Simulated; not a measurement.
# The cost of calculations on C3H5Sn

C3H5Sn (SMILES C=[C]1[CH2][SnH-]1) has 9 atoms, and is taken here with a charge of −1 and with spin multiplicity 1. A run at the r²SCAN-D4/def2-SVPD level (132 basis functions) needed 1.7 s, on 2 threads of an Intel Xeon Platinum 8375C (Ice Lake).

Neighbour distances: Sn–C 2.17 to 2.24 Å, C–C 1.31 to 1.48 Å, Sn–H 1.84 Å, C–H 1.09 Å. Single points, computed with an electronic-structure code. Each run used 2 threads of an Intel Xeon Platinum 8375C (Ice Lake).
- r²SCAN-D4 (def2-SVPD, 132 functions; no search from other starts; core potential): 1.7 s; energy −331.50202 hartree
- HF (STO-3G, 47 functions): 0.40 s; energy −6078.17323 hartree

No ratio is drawn from the two times, since the runs differ in settings.

The r²SCAN-D4/def2-SVPD run was launched with `dft run input.yaml --threads 2 --pin off --max-ram 4350MiB --events-out events.jsonl --progress --plain --runs-dir runs`.

Times are wall-clock times, each measured once on a shared host, where other jobs can slow it. The times of the program are those of a development build of December 2026. Unless noted, its times include a search for a lower state from other starts. Results belong to these settings; their convergence is not shown here.
